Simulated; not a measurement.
# The cost of calculations on ZrH4

ZrH4 has 5 atoms, and is taken here as neutral and with spin multiplicity 3, which need not be its ground state. A run at the CCSDT(Q)/def2-TZVPP level (112 basis functions) took 28 s, on one NVIDIA H100 GPU and 2 threads of an AMD EPYC 7R13 (Zen 3).

Neighbour distances: Zr–H 1.94 Å. Single points, run with an electronic-structure code. Settings: core potential.

| Method | Basis | Energy (hartree) | Correlation energy (hartree) | Wall time | Hardware | Notes |
| --- | --- | --- | --- | --- | --- | --- |
| PBE | def2-SVP (51 functions) | −49.23939 | – | 19 s | 1 thread, Arm Neoverse V1 | unrestricted |
| B97M-V | def2-SVP (51 functions) | −49.24430 | – | 2.2 min | 1 thread, Arm Neoverse V1 | unrestricted |
| r²SCAN | def2-SVP (51 functions) | −49.25738 | – | 43 s | 1 thread, Arm Neoverse V1 | unrestricted |
| HF | def2-SVP (51 functions) | −48.63615 | – | 5.5 s | 1 thread, Arm Neoverse V1 | unrestricted |
| B3LYP | def2-SVP (51 functions) | −49.26088 | – | 6.5 s | 1 thread, Arm Neoverse V1 | unrestricted |
| PBE0 | def2-SVP (51 functions) | −49.21655 | – | 4.4 s | 1 thread, Arm Neoverse V1 | unrestricted |
| ωB97M-V | def2-SVP (51 functions) | −49.11410 | – | 37 s | 1 thread, Arm Neoverse V1 | unrestricted |
| B2PLYP | def2-SVP (51 functions) | −49.05036 | – | 10 s | 1 thread, Arm Neoverse V1 | 4 frozen orbitals; unrestricted |
| RPA@PBE | def2-SVP (51 functions) | −48.88973 | −0.27088 | 22 s | 1 thread, Arm Neoverse V1 | 4 frozen orbitals; unrestricted |
| CCSD(T) | def2-SVP (51 functions) | −48.78515 | −0.15620 | 21 s | 1 thread, Arm Neoverse V1 | 4 frozen orbitals; restricted open-shell |
| CCSDT(Q) | def2-SVP (51 functions) | −48.78708 | −0.15812 | 82 s | 1 thread, Arm Neoverse V1 | 4 frozen orbitals; restricted open-shell |
| CCSDT(Q) | def2-TZVPP (112 functions) | −48.83333 | −0.18475 | 28 s | 1 × NVIDIA H100 + 2 threads, AMD EPYC 7R13 (Zen 3) | 4 frozen orbitals; restricted open-shell |

No ratio to PBE/def2-SVP is drawn for the higher levels, because of different hardware or settings or searches for a lower state. ⟨S²⟩ of the unrestricted determinant reaches 2.53, against 2.00 for a pure spin state. CCSDT(Q)/def2-SVP lies 1.93 millihartree below CCSD(T)/def2-SVP.

The CCSDT(Q)/def2-TZVPP run was launched with `dft run in.yaml --threads 2 --pin off --events-out ev --progress --plain --max-ram 24576MiB --backend cuda --devices 0, --max-vram 18GiB`.

Each time is the wall time of a single run on a shared host, where other jobs can slow it. Other jobs may have used the GPU too. The times of the program are those of a development build of December 2026. Unless noted, its times include a search for a lower state from other starts. Results belong to these settings; their convergence is not shown here.
